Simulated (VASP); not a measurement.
# What PBE and r²SCAN cost for KAlP4H4O14

The system is a periodic cell of composition KAlP4H4O14. A run at the r²SCAN level (24 atoms, 5×3×3 k mesh) took 28 min in VASP, with 1 MPI rank on an Intel Xeon Platinum 8488C (Sapphire Rapids).

Cell: 24 atoms, space group P-1, edges of 4.956, 7.558 and 7.870 Å, angles of 81.7°, 83.7° and 73.9°, 11.65 Å³ per atom. Single points with forces, stress and field gradients, run with VASP 6.6.1. Settings: plane waves to 520 eV with PAW (Al, H, K_sv, O, P); a 5×3×3 k mesh; no spin polarisation.

| Method | Gap (eV) | Pressure (GPa) | Largest force (eV/Å) | Wall time | Hardware |
| --- | --- | --- | --- | --- | --- |
| PBE | 5.66 | 0.0 | 0.325 | 14 min | 1 MPI rank, AMD EPYC 9R45 (Zen 5) |
| r²SCAN | 6.30 | −5.5 | 0.627 | 28 min | 1 MPI rank, Intel Xeon Platinum 8488C (Sapphire Rapids) |

No ratio is drawn from the two times, since the runs differ in hardware and settings. From PBE to r²SCAN the gap goes from 5.66 to 6.30 eV. The time of r²SCAN includes a first step with PBE, which took 6.4 min.

Each step of the r²SCAN run was launched with `mpirun -np 1 vasp_std > vasp.out`.

Times are wall-clock times, each measured once on a host shared with other jobs, which makes it rough. Gaps are read on the k mesh, which can miss the band edges. Results belong to these settings; their convergence is not shown here.
